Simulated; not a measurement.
# How long does r²SCAN take for C4H7F2NO?

C4H7F2NO (SMILES CN(C=O)CC(F)F) has 15 atoms, and is taken here as neutral and with spin multiplicity 1. A run at the r²SCAN-D4/def2-SVP level (147 basis functions) needed 2.1 s, on 4 threads of an Arm Neoverse V1.

Neighbour distances include: C–F 1.35 to 1.36 Å, C–O 1.21 Å, C–N 1.35 to 1.44 Å, C–C 1.53 Å. Single points, run with an electronic-structure code. Hardware for each run: 4 threads of an Arm Neoverse V1.
- r²SCAN-D4 (def2-SVP, 147 functions; no search from other starts): 2.1 s; energy −485.69859 hartree
- HF (STO-3G, 47 functions): 0.22 s; energy −477.32996 hartree

No cost ratio is given, since the runs differ in settings.

The r²SCAN-D4/def2-SVP run was launched with `dft run input.yaml --threads 4 --pin off --max-ram 7830MiB --events-out events.jsonl --progress --plain --runs-dir runs`.

Each time is the wall time of a single run on a host shared with other jobs, which makes it rough. The program was a development build of December 2026, and later builds may differ in speed. Unless noted, its times include a search for a lower state from other starts. The results hold for the settings shown, and need not be converged.
